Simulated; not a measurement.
# C3H7NS at 8 levels of theory: results, times and hardware

C3H7NS (SMILES CC(S)=CN) has 12 atoms, and is taken here as neutral and with spin multiplicity 1. A run at the CCSD(T)/def2-TZVPP level (264 basis functions) took 2.8 min, on 4 threads of an Arm Neoverse V1. Every run below took under five minutes.

Neighbour distances include: C–S 1.77 Å, C–N 1.37 Å, C–C 1.34 to 1.49 Å, S–H 1.35 Å. Single points, run with an electronic-structure code. Each one ran with 4 threads of an Arm Neoverse V1.

| Method | Basis | Energy (hartree) | Correlation energy (hartree) | HOMO–LUMO gap (eV) | Dipole (D) | Wall time | Notes |
| --- | --- | --- | --- | --- | --- | --- | --- |
| PBE-D4 | def2-TZVPP (264 functions) | −571.15470 | – | 4.21 | 1.87 | 2.7 s | also forces |
| r²SCAN-D4 | def2-TZVPP (264 functions) | −571.41351 | – | 4.64 | 1.92 | 4.8 s | also forces |
| B3LYP-D4 | def2-TZVPP (264 functions) | −571.58156 | – | 5.80 | 1.84 | 4.7 s | also forces |
| PBE0-D4 | def2-TZVPP (264 functions) | −571.20369 | – | 6.25 | – | 3.0 s |  |
| ωB97X-V | def2-TZVPP (264 functions) | −571.42866 | – | 10.61 | – | 7.5 s |  |
| B2PLYP | def2-TZVPP (264 functions) | −571.25950 | – | – | – | 6.0 s | 9 frozen orbitals |
| MP2 | def2-QZVPP (508 functions) | −570.69442 | −0.95593 | – | – | 25 s | 9 frozen orbitals |
| CCSD(T) | def2-TZVPP (264 functions) | −570.69950 | −0.98037 | – | – | 2.8 min | 9 frozen orbitals |

On like hardware and at like settings, r²SCAN-D4/def2-TZVPP took about 1.8 times as long as PBE-D4/def2-TZVPP, and B3LYP-D4/def2-TZVPP about 1.7 times. No ratio to PBE-D4/def2-TZVPP is drawn for the other higher levels, since the runs differ in settings.

The CCSD(T)/def2-TZVPP run was launched with `dft run in.yaml --threads 4 --pin off --events-out ev --progress --plain --max-ram 10444MiB`.

Times are wall-clock times, each measured once on a host shared with other jobs, which makes it rough. The program was a development build of December 2026, and later builds may differ in speed. Unless noted, its times include a search for a lower state from other starts. The results hold for the settings shown, and need not be converged.
